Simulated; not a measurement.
# ScAgS2 at 2 levels of theory: results, times and hardware

The system is a crystal of composition ScAgS2. A run at the HSE06 level (4 atoms, 4×4×2 k mesh) finished in 7.7 s, on 4 threads of an Intel Xeon 6975P-C (Granite Rapids).

Cell: 4 atoms, space group P4/mmm, edges of 3.761, 3.761 and 5.266 Å, angles of 90°, 18.62 Å³ per atom. Single points with forces and stress, computed with an electronic-structure code. Settings: no spin polarisation. Each run used 4 threads of an Intel Xeon 6975P-C (Granite Rapids).
- r²SCAN (plane waves to 500 eV with PAW; 6×6×4 mesh): 1.3 s; no gap, pressure 0.0 GPa
- HSE06 (plane waves to 420 eV with PAW; 4×4×2 mesh): 7.7 s; no gap, pressure 1.0 GPa

No cost ratio is given, since the runs differ in settings.

The HSE06 run was launched with `dft run input.yaml --threads 4 --pin off --max-ram 3686MiB --backend cpu --events-out ev --progress --plain --runs-dir out`.

Times are wall-clock times, each measured once on a host shared with other jobs, which makes it rough. The program was a development build of December 2026, and later builds may differ in speed. The 4×4×2 mesh is coarse, and a denser one would cost more. The results hold for the settings shown, and need not be converged.
